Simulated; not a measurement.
# The cost of calculations on C2F3O

C2F3O has 6 atoms, and is taken here with a charge of +1 and with spin multiplicity 1. A run at the r²SCAN-D4/def2-SVP level (84 basis functions) took 6.0 s, on 1 thread of an Intel Xeon at 2.5 GHz (Skylake/Cascade Lake). Every run below took under ten seconds.

Neighbour distances: C–F 1.27 Å, C–O 1.14 Å, C–C 1.38 Å. No bond of normal length joins C2F2O and F, which come within 1.70 Å. Single points, run with an electronic-structure code. Hardware for each run: 1 thread of an Intel Xeon at 2.5 GHz (Skylake/Cascade Lake).

| Method | Basis | Energy (hartree) | HOMO–LUMO gap (eV) | Wall time | Notes |
| --- | --- | --- | --- | --- | --- |
| r²SCAN-D4 | def2-SVP (84 functions) | −449.84176 | 2.14 | 6.0 s | no search from other starts |
| HF | STO-3G (30 functions) | −442.24473 | – | 2.3 s |  |

No cost ratio is given, since the runs differ in settings. A busy host probably lengthened the runs of r²SCAN-D4/def2-SVP and HF/STO-3G.

The r²SCAN-D4/def2-SVP run was launched with `dft run input.yaml --threads 1 --pin off --max-ram 2610MiB --events-out events.jsonl --progress --plain --runs-dir runs`.

Times are wall-clock times, each measured once on a host shared with other jobs, which makes it rough. The program was a development build of December 2026, and later builds may differ in speed. Unless noted, its times include a search for a lower state from other starts. The results hold for the settings shown, and need not be converged.
